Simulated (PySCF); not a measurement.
# C6H7F3P at 2 levels of theory: results, times and hardware

C6H7F3P (SMILES FC(F)(F)C1C=C[PH2+]C=C1) has 17 atoms, and is taken here with a charge of +1 and with spin multiplicity 1. An NMR calculation at the PBE0/pcSseg-1 level (212 basis functions) took 33 s in PySCF, on 1 thread of an Intel Xeon 6975P-C (Granite Rapids). Every run below took under a minute.

Neighbour distances include: C–P 1.77 Å, C–F 1.32 to 1.33 Å, C–C 1.34 to 1.54 Å, P–H 1.41 Å. NMR calculations, run with PySCF 2.14.0 (with in-house routines). Settings: pcSseg-1 (212 functions); density fitting. Each one ran with 1 thread of an Intel Xeon 6975P-C (Granite Rapids).

| Method | Mean C shielding (ppm) | Mean H shielding (ppm) | HOMO–LUMO gap (eV) | Wall time | Notes |
| --- | --- | --- | --- | --- | --- |
| PBE0 | 65.2 | 24.45 | 7.16 | 33 s | continuum solvent, methanol |
| mPW1PW91 | 64.7 | 24.61 | 7.10 | 28 s |  |

No ratio is drawn from the two times, since the runs differ in settings.

Each time is the wall time of a single run on a host shared with other jobs, which makes it rough. The results hold for the settings shown, and need not be converged.
